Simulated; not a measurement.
The cost of calculations on InSbTe3

The system is a crystal of composition InSbTe3. A run at the HSE06 level (10 atoms, 4×4×2 k mesh) took 3.6 min, on one NVIDIA H100 GPU and 2 threads of an AMD EPYC 7R13 (Zen 3).

Cell: 10 atoms, space group C2/m, edges of 10.492, 10.492 and 7.353 Å, angles of 97°, 97° and 23.4°, 31.91 Å³ per atom. Single points with forces, stress and bands on a path, computed with an electronic-structure code. Settings: no spin polarisation.

Method  Basis        k mesh  Gap (eV)  Pressure (GPa)  Largest force (eV/Å)  Wall time  Hardware                                            Notes
PBE     PAW, 420 eV  6×6×4   none      1.8             0.214                 59 s       2 threads, AMD EPYC 7R13 (Zen 3)                    also fields on a grid
r²SCAN  PAW, 500 eV  6×6×4   none      0.9             0.024                 68 s       2 threads, AMD EPYC 7R13 (Zen 3)
HSE06   PAW, 420 eV  4×4×2   none      0.0             0.208                 3.6 min    1 × NVIDIA H100 + 2 threads, AMD EPYC 7R13 (Zen 3)  also fields on a grid

No ratio to PBE is drawn for r²SCAN or HSE06, since the runs differ in hardware or settings.

Starting cell: 10 atoms, space group C2/m, edges of 10.168, 10.168 and 7.298 Å, angles of 97.6°, 97.6° and 24.4°, 30.83 Å³ per atom. Relaxation of cell and atoms, run with an electronic-structure code. Settings: plane waves to 500 eV with PAW; a 6×6×4 k mesh; no spin polarisation. r²SCAN+rVV10 took 10 min on 2 threads of an AMD EPYC 7R13 (Zen 3). Result: relaxed volume 32.16 Å³/atom, no gap.

The r²SCAN+rVV10 run was launched with:
    dft run input.yaml --threads 2 --pin off --max-ram 20275MiB --backend cpu --events-out ev --progress --plain --runs-dir out

Times are wall-clock times, each measured once on a host shared with other jobs, which makes it rough. Other jobs may have used the GPU too. The times of the program are those of a development build of December 2026. The results hold for the settings shown, and need not be converged.
